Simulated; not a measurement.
# PdNiGe: results and run times by method

The system is a crystal of composition PdNiGe. A run at the r²SCAN level (6 atoms, 10×10×6 k mesh) finished in 1.7 min, on 2 threads of an Intel Xeon at 2.5 GHz (Skylake/Cascade Lake).

Cell: 6 atoms, space group P4/nmm, edges of 3.609, 3.609 and 6.216 Å, angles of 90°, 13.50 Å³ per atom. Single points with forces and stress, computed with an electronic-structure code.
- PBE (plane waves to 420 eV with PAW; 6×6×4 mesh; no spin polarisation): 8.2 s on 1 thread of an Arm Neoverse V1; no gap, pressure 5.2 GPa, largest force 0.152 eV/Å
- PBEsol (plane waves to 1080 eV with PAW (another set); 6×6×4 mesh; spin-polarised): 45 s on 4 threads of an Arm Neoverse N1; no gap, pressure −2.8 GPa, largest force 0.093 eV/Å
- r²SCAN (plane waves to 500 eV with PAW; 10×10×6 mesh; no spin polarisation; also Bader charges and fields on a grid): 1.7 min on 2 threads of an Intel Xeon at 2.5 GHz (Skylake/Cascade Lake); no gap, pressure −0.1 GPa, largest force 0.015 eV/Å

No ratio to PBE is drawn for r²SCAN, since the runs differ in hardware and settings.

The r²SCAN run was launched with `dft run input.yaml --threads 2 --pin off --max-ram 4096MiB --backend cpu --events-out ev --progress --plain --runs-dir out`.

Times are wall-clock times, each measured once, in some cases on a host shared with other jobs. The program was a development build of December 2026, and later builds may differ in speed. With spin, its times can include a search for a lower state. Some runs may not have reached the lowest state. The results hold for the settings shown, and need not be converged.
